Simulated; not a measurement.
# C2H6BNOS: results and run times by method

C2H6BNOS (SMILES CNB(S)C=O) has 12 atoms, and is taken here as neutral and with spin multiplicity 1. A run at the CCSD(T)/def2-TZVPP level (281 basis functions) took 2.6 min, on 4 threads of an Intel Xeon Platinum 8488C (Sapphire Rapids). Every run below took under five minutes.

Neighbour distances include: B–S 1.80 Å, C–O 1.21 Å, C–N 1.44 Å, B–N 1.39 Å. Single points, run with an electronic-structure code. Hardware for each run: 4 threads of an Intel Xeon Platinum 8488C (Sapphire Rapids).

| Method | Basis | Energy (hartree) | Correlation energy (hartree) | HOMO–LUMO gap (eV) | Dipole (D) | Wall time | Notes |
| --- | --- | --- | --- | --- | --- | --- | --- |
| PBE-D4 | def2-TZVPP (281 functions) | −632.55293 | – | 2.79 | 3.91 | 2.6 s | also forces |
| r²SCAN-D4 | def2-TZVPP (281 functions) | −632.84694 | – | 3.22 | 3.97 | 3.7 s | also forces |
| PBE0-D4 | def2-TZVPP (281 functions) | −632.59767 | – | 5.37 | – | 2.8 s |  |
| ωB97M-V | def2-TZVPP (281 functions) | −632.89047 | – | 9.83 | 3.92 | 9.0 s | also forces |
| ωB97X-V | def2-TZVPP (281 functions) | −632.87133 | – | 10.06 | – | 6.5 s |  |
| B2PLYP | def2-TZVPP (281 functions) | −632.68890 | – | – | – | 6.0 s | 10 frozen orbitals |
| MP2 | def2-QZVPP (535 functions) | −632.06111 | −1.12081 | – | – | 23 s | 10 frozen orbitals |
| CCSD(T) | def2-TZVPP (281 functions) | −632.05529 | −1.13678 | – | – | 2.6 min | 10 frozen orbitals |

On like hardware and at like settings, r²SCAN-D4/def2-TZVPP took about 1.4 times as long as PBE-D4/def2-TZVPP, and ωB97M-V/def2-TZVPP about 3.5 times. No ratio to PBE-D4/def2-TZVPP is drawn for the other higher levels, since the runs differ in settings.

The CCSD(T)/def2-TZVPP run was launched with `dft run in.yaml --threads 4 --pin off --events-out ev --progress --plain --max-ram 10444MiB`.

Times are wall-clock times, each measured once on a host shared with other jobs, which makes it rough. The program was a development build of December 2026, and later builds may differ in speed. Unless noted, its times include a search for a lower state from other starts. Results belong to these settings; their convergence is not shown here.
